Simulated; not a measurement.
Timings for CH2OSi2: HF and r²SCAN

CH2OSi2 (SMILES O=[si]1c[siH]1) has 6 atoms, and is taken here as neutral and with spin multiplicity 1. A run at the r²SCAN-D4/def2-SVP level (74 basis functions) finished in 0.96 s, on 1 thread of an Intel Xeon 6975P-C (Granite Rapids). Every run below took under ten seconds.

Neighbour distances include: Si–Si 2.32 Å, Si–O 1.51 Å, Si–C 1.82 Å, Si–H 1.49 Å. Single points, computed with an electronic-structure code. Each run used 1 thread of an Intel Xeon 6975P-C (Granite Rapids).

Method     Basis                    Energy (hartree)  Wall time  Notes
r²SCAN-D4  def2-SVP (74 functions)  −693.05599        0.96 s     no search from other starts
HF         STO-3G (30 functions)    −683.37193        0.12 s

No ratio is drawn from the two times, since the runs differ in settings.

The r²SCAN-D4/def2-SVP run was launched with:
    dft run input.yaml --threads 1 --pin off --max-ram 2610MiB --events-out events.jsonl --progress --plain --runs-dir runs

Times are wall-clock times, each measured once on a host shared with other jobs, which makes it rough. The program was a development build of December 2026, and later builds may differ in speed. Unless noted, its times include a search for a lower state from other starts. Results belong to these settings; their convergence is not shown here.
